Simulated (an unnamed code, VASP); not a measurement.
PBEsol and r²SCAN for PbSnO2

The system is a crystal of composition PbSnO2. A relaxation of cell and atoms at the r²SCAN+rVV10 level (8 atoms, 6×6×6 k mesh) finished in 36 s in the unnamed code, on 4 threads of an Arm Neoverse V2.

Starting cell: 8 atoms, space group I4_1/amd, edges of 6.241 Å, angles of 131.6°, 131.6° and 70.9°, 16.65 Å³ per atom. Relaxation of cell and atoms, computed with the unnamed code. Settings: plane waves to 500 eV with PAW; a 6×6×6 k mesh; no spin polarisation. r²SCAN+rVV10 took 36 s on 4 threads of an Arm Neoverse V2. Result: relaxed volume 16.79 Å³/atom, gap 0.26 eV.

The cell is the same as at the start above. Single point with forces, stress and fields on a grid, computed with VASP 6.6.1. Settings: plane waves to 600 eV with PAW (O, Pb_d, Sn_d); a 6×6×6 k mesh; no spin polarisation; PBEsol. Result: gap 0.25 eV, pressure 0.0 GPa.

The r²SCAN+rVV10 run was launched with:
    dft run input.yaml --threads 4 --pin off --max-ram 4608MiB --backend cpu --events-out ev --progress --plain --runs-dir out

Each time is the wall time of a single run on a host shared with other jobs, which makes it rough. The times of the unnamed code are those of a development build of December 2026. Gaps are read on the k mesh, which can miss the band edges. The results hold for the settings shown, and need not be converged.
